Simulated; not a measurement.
# The cost of calculations on Cd2Te2

Cd2Te2 has 4 atoms, and is taken here with a charge of −1 and with spin multiplicity 4, which need not be its ground state. A run at the MP2/def2-TZVPD level (198 basis functions) finished in 20 s, on 4 threads of an Arm Neoverse V2, building on an earlier run. Every run below took under five minutes.

Neighbour distances: Cd–Te 2.88 Å, Cd–Cd 3.58 Å. Single points, run with an electronic-structure code. Settings: unrestricted; no search from other starts. Hardware for each run: 4 threads of an Arm Neoverse V2.

| Method | Basis | Energy (hartree) | Correlation energy (hartree) | Wall time | Notes |
| --- | --- | --- | --- | --- | --- |
| BLYP-D4 | def2-TZVPD (198 functions) | −871.56388 | – | 7.5 s | core potential; started from an earlier run |
| PBE-D4 | def2-TZVPD (198 functions) | −871.73797 | – | 6.0 s | core potential; started from an earlier run |
| r²SCAN-D4 | def2-TZVPD (198 functions) | −872.06398 | – | 14 s | core potential; started from an earlier run |
| HF | STO-3G (108 functions) | −23917.46023 | – | 6.0 s |  |
| PBE0-D4 | def2-TZVPD (198 functions) | −871.74796 | – | 13 s | core potential; started from an earlier run |
| ωB97M-V | def2-TZVPD (198 functions) | −871.53992 | – | 83 s | core potential; started from an earlier run |
| MP2 | def2-TZVPD (198 functions) | −869.79091 | −1.90730 | 20 s | 8 frozen orbitals; core potential; started from an earlier run |

No ratio to PBE-D4/def2-TZVPD is drawn for the higher levels, because of a start from an earlier run. The highest filled level lies above zero in at least one run, where the extra charge is then held only by the finite basis.

The MP2/def2-TZVPD run was launched with `dft run in.yaml --threads 4 --pin off --events-out ev --progress --plain --max-ram 4787MiB`.

Each time is the wall time of a single run on a shared host, where other jobs can slow it. The program was a development build of December 2026, and later builds may differ in speed. The results hold for the settings shown, and need not be converged.
